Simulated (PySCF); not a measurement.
# Timings for C3H4F2O4S: B97-2, PBE0 and more

C3H4F2O4S (SMILES O=S1(=O)OC(F)C(CF)O1) has 14 atoms, and is taken here as neutral and with spin multiplicity 1. An NMR calculation at the PBE0/pcSseg-1 level (197 basis functions) finished in 50 s in PySCF, on 1 thread of an Arm Neoverse N1. Every run below took under five minutes.

Neighbour distances include: S–O 1.41 to 1.63 Å, C–F 1.37 Å, C–O 1.37 to 1.40 Å, C–C 1.53 to 1.55 Å. NMR calculations, run with PySCF 2.14.0 (with in-house routines). Settings: density fitting. Hardware for each run: 1 thread of an Arm Neoverse N1.
- B97-2 (pcSseg-1, 197 functions): 53 s; mean C shielding 96.3 ppm, mean H shielding 26.62 ppm, HOMO–LUMO gap 9.39 eV
- LC-ωPBE (6-311G**, 212 functions): 86 s; mean C shielding 105.0 ppm, mean H shielding 27.03 ppm, HOMO–LUMO gap 15.03 eV
- PBE0 (pcSseg-1, 197 functions; also field gradients): 50 s; mean C shielding 96.2 ppm, mean H shielding 26.50 ppm, HOMO–LUMO gap 9.76 eV

No ratio to B97-2/pcSseg-1 is drawn for LC-ωPBE/6-311G** or PBE0/pcSseg-1, since the runs differ in settings.

Each time is the wall time of a single run on a host shared with other jobs, which makes it rough. Results belong to these settings; their convergence is not shown here.
